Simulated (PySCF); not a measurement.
The cost of calculations on C8H8N2O

C8H8N2O (SMILES OCn1ncc2ccccc21) has 19 atoms, and is taken here as neutral and with spin multiplicity 1. An NMR calculation at the B3LYP/pcSseg-1 level (227 basis functions) finished in 1.8 min in PySCF, on 1 thread of an Intel Xeon at 2.3 GHz.

Neighbour distances include: C–O 1.39 Å, N–N 1.34 Å, C–N 1.31 to 1.44 Å, C–C 1.37 to 1.42 Å. NMR calculations, run with PySCF 2.14.0 (with in-house routines). Settings: pcSseg-1 (227 functions); density fitting. Hardware for each run: 1 thread of an Intel Xeon at 2.3 GHz.

Method  Mean C shielding (ppm)  Mean H shielding (ppm)  HOMO–LUMO gap (eV)  Wall time
PBE     61.9                    24.62                   3.63                3.2 min
B3LYP   58.4                    24.82                   5.09                1.8 min
PBE0    64.2                    24.64                   5.46                1.7 min

No ratio to PBE is drawn for B3LYP or PBE0, because of possibly different loads on the hosts. A busy host probably lengthened the runs of PBE, B3LYP and PBE0.

Times are wall-clock times, each measured once on a host shared with other jobs, which makes it rough. The results hold for the settings shown, and need not be converged.
